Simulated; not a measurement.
# C5H5Ga at 11 levels of theory: results, times and hardware

C5H5Ga (SMILES C#[C][Ga]([CH3])[C]#C) has 11 atoms, and is taken here as neutral and with spin multiplicity 1. A run at the CCSD(T)/def2-TZVPP level (273 basis functions) finished in 5.7 min, on 4 threads of an Arm Neoverse V1. Every run below took under ten minutes.

Neighbour distances: Ga–C 1.91 to 1.95 Å, C–C 1.21 Å, C–H 1.07 to 1.09 Å. Single points, computed with an electronic-structure code. Hardware for each run: 4 threads of an Arm Neoverse V1.

| Method | Basis | Energy (hartree) | Correlation energy (hartree) | HOMO–LUMO gap (eV) | Dipole (D) | Wall time | Notes |
| --- | --- | --- | --- | --- | --- | --- | --- |
| BLYP-D4 | def2-TZVPP (273 functions) | −2118.36010 | – | 4.11 | – | 2.8 s |  |
| revPBE-D4 | def2-TZVPP (273 functions) | −2118.17544 | – | 4.24 | – | 2.5 s |  |
| B97M-V | def2-TZVPP (273 functions) | −2117.98300 | – | 4.55 | – | 11 s |  |
| r²SCAN-D4 | def2-TZVPP (273 functions) | −2118.21643 | – | 4.62 | 0.54 | 6.0 s | also forces |
| CAM-B3LYP-D4 | def2-TZVPP (273 functions) | −2118.36048 | – | 8.47 | – | 4.9 s |  |
| HSE06-D4 | def2-TZVPP (273 functions) | −2117.84050 | – | 5.43 | – | 4.6 s |  |
| PBE0-D4 | def2-TZVPP (273 functions) | −2117.85278 | – | 6.20 | – | 4.0 s |  |
| PBE-QIDH | def2-TZVPP (273 functions) | −2117.48040 | – | – | – | 8.0 s | 14 frozen orbitals |
| MP2 | def2-QZVPP (524 functions) | −2116.80803 | −1.29020 | – | – | 32 s | 14 frozen orbitals |
| RPA@PBE | def2-TZVPP (273 functions) | −2116.97677 | −1.57778 | – | – | 6.5 s | 14 frozen orbitals |
| CCSD(T) | def2-TZVPP (273 functions) | −2116.53770 | −1.06781 | – | – | 5.7 min | 14 frozen orbitals |

With matching settings and hardware, PBE-QIDH/def2-TZVPP took about 2.9 times as long as BLYP-D4/def2-TZVPP, RPA@PBE/def2-TZVPP about 2.4 times and CCSD(T)/def2-TZVPP about 120 times. No ratio to BLYP-D4/def2-TZVPP is drawn for r²SCAN-D4/def2-TZVPP or MP2/def2-QZVPP, since the runs differ in settings.

Each time is the wall time of a single run on a shared host, where other jobs can slow it. The times of the program are those of a development build of December 2026. Unless noted, its times include a search for a lower state from other starts. The results hold for the settings shown, and need not be converged.
